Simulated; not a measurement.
# What HF and r²SCAN cost for B3SiHBr

B3SiHBr (SMILES Br[Si]B1[B]B1) has 6 atoms, and is taken here as neutral and with spin multiplicity 2. A run at the r²SCAN-D4/def2-SVP level (97 basis functions) needed 6.0 s, on 2 threads of an Arm Neoverse V1. Every run below took under ten seconds.

Neighbour distances: Si–Br 2.35 Å, B–Si 1.89 Å, B–B 1.49 to 1.70 Å, B–H 1.17 Å. Single points, run with an electronic-structure code. Settings: unrestricted. Each one ran with 2 threads of an Arm Neoverse V1.

| Method | Basis | Energy (hartree) | Wall time | Notes |
| --- | --- | --- | --- | --- |
| r²SCAN-D4 | def2-SVP (97 functions) | −2938.08896 | 6.0 s | no search from other starts |
| HF | STO-3G (43 functions) | −2903.74825 | 3.9 s |  |

No cost ratio is given, since the runs differ in settings. ⟨S²⟩ of the unrestricted determinant reaches 1.48, against 0.75 for a pure spin state.

The r²SCAN-D4/def2-SVP run was launched with `dft run input.yaml --threads 2 --pin off --max-ram 4350MiB --events-out events.jsonl --progress --plain --runs-dir runs`.

Times are wall-clock times, each measured once on a host shared with other jobs, which makes it rough. The times of the program are those of a development build of December 2026. Unless noted, its times include a search for a lower state from other starts. Results belong to these settings; their convergence is not shown here.
